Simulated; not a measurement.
# How long does r²SCAN take for SnPNH3?

SnPNH3 (SMILES P[N]=[SnH]) has 6 atoms, and is taken here as neutral and with spin multiplicity 2. A run at the r²SCAN-D4/def2-SVP level (73 basis functions) took 4.2 s, on 1 thread of an Arm Neoverse V2. Every run below took under ten seconds.

Neighbour distances: Sn–N 1.96 Å, P–N 1.59 Å, Sn–H 1.85 Å, P–H 1.41 Å. Single points, computed with an electronic-structure code. Settings: unrestricted. Hardware for each run: 1 thread of an Arm Neoverse V2.
- r²SCAN-D4 (def2-SVP, 73 functions; no search from other starts; core potential): 4.2 s; energy −612.00760 hartree
- HF (STO-3G, 44 functions): 2.5 s; energy −6355.61079 hartree

No cost ratio is given, since the runs differ in settings.

The r²SCAN-D4/def2-SVP run was launched with `dft run input.yaml --threads 1 --pin off --max-ram 2610MiB --events-out events.jsonl --progress --plain --runs-dir runs`.

Times are wall-clock times, each measured once on a host shared with other jobs, which makes it rough. The program was a development build of December 2026, and later builds may differ in speed. Unless noted, its times include a search for a lower state from other starts. The results hold for the settings shown, and need not be converged.
